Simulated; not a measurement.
# LaNbF3: results and run times by method

The system is a crystal of composition LaNbF3. A run at the r²SCAN level (10 atoms, 6×6×6 k mesh) took 3.1 min, on 1 thread of an Intel Xeon Gold 6455B (Sapphire Rapids). Every run below took under five minutes.

Cell: 10 atoms, space group P6_322, edges of 5.277, 5.277 and 6.997 Å, angles of 90°, 90° and 120°, 16.87 Å³ per atom. Single points with forces, stress and populations, run with an electronic-structure code. Settings: a 6×6×6 k mesh; spin-polarised. Hardware for each run: 1 thread of an Intel Xeon Gold 6455B (Sapphire Rapids).

| Method | Basis | Gap (eV) | Pressure (GPa) | Largest force (eV/Å) | Net moment (μB) | Wall time | Notes |
| --- | --- | --- | --- | --- | --- | --- | --- |
| PBE | PAW, 420 eV | none | 0.0 | 0.000 | 1.71 | 3.9 min | also bands on a path, DOS, Bader charges and fields on a grid |
| r²SCAN | PAW, 500 eV | none | −1.9 | 0.042 | 1.99 | 3.1 min |  |

No cost ratio is given, since the runs differ in settings.

The r²SCAN run was launched with `dft run input.yaml --threads 1 --pin off --max-ram 2560MiB --backend cpu --events-out ev --progress --plain --runs-dir out`.

Each time is the wall time of a single run on a host shared with other jobs, which makes it rough. The program was a development build of December 2026, and later builds may differ in speed. With spin, its times can include a search for a lower state. Some runs may not have reached the lowest state. Results belong to these settings; their convergence is not shown here.
